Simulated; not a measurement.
# The cost of calculations on BSiNH8O3

BSiNH8O3 (SMILES N[SiH](O)O[BH2-][OH2+]) has 14 atoms, and is taken here as neutral and with spin multiplicity 1. A run at the CCSD(T)/def2-SVP level (128 basis functions) finished in 9.9 s, on 2 threads of an Intel Xeon 6975P-C (Granite Rapids).

Neighbour distances include: Si–O 1.63 to 1.66 Å, Si–N 1.78 Å, B–O 1.46 to 1.64 Å, Si–H 1.49 Å. Single points, computed with an electronic-structure code. Each one ran with 2 threads of an Intel Xeon 6975P-C (Granite Rapids).

| Method | Basis | Energy (hartree) | Correlation energy (hartree) | Wall time | Notes |
| --- | --- | --- | --- | --- | --- |
| MP2 | def2-TZVPP (309 functions) | −598.83487 | −1.19602 | 6.3 s | 10 frozen orbitals |
| CCSD(T) | def2-SVP (128 functions) | −598.15779 | −1.01284 | 9.9 s | 10 frozen orbitals |

No cost ratio is given, since the runs differ in settings.

Another geometry was used too. Neighbour distances include: Si–O 1.59 to 1.63 Å, Si–N 1.77 Å, B–O 1.44 to 1.67 Å, Si–H 1.46 Å. Single point, computed with an electronic-structure code. Settings: def2-SVP (128 functions); no search from other starts. r²SCAN-D4 took 1.3 s on 2 threads of an Intel Xeon 6975P-C (Granite Rapids). Result: energy −599.22741 hartree, HOMO–LUMO gap 6.94 eV.

The CCSD(T)/def2-SVP run was launched with `dft run input.yaml --threads 2 --pin off --max-ram 6090MiB --events-out events.jsonl --progress --plain --runs-dir runs`.

Times are wall-clock times, each measured once on a host shared with other jobs, which makes it rough. The times of the program are those of a development build of December 2026. Unless noted, its times include a search for a lower state from other starts. The results hold for the settings shown, and need not be converged.
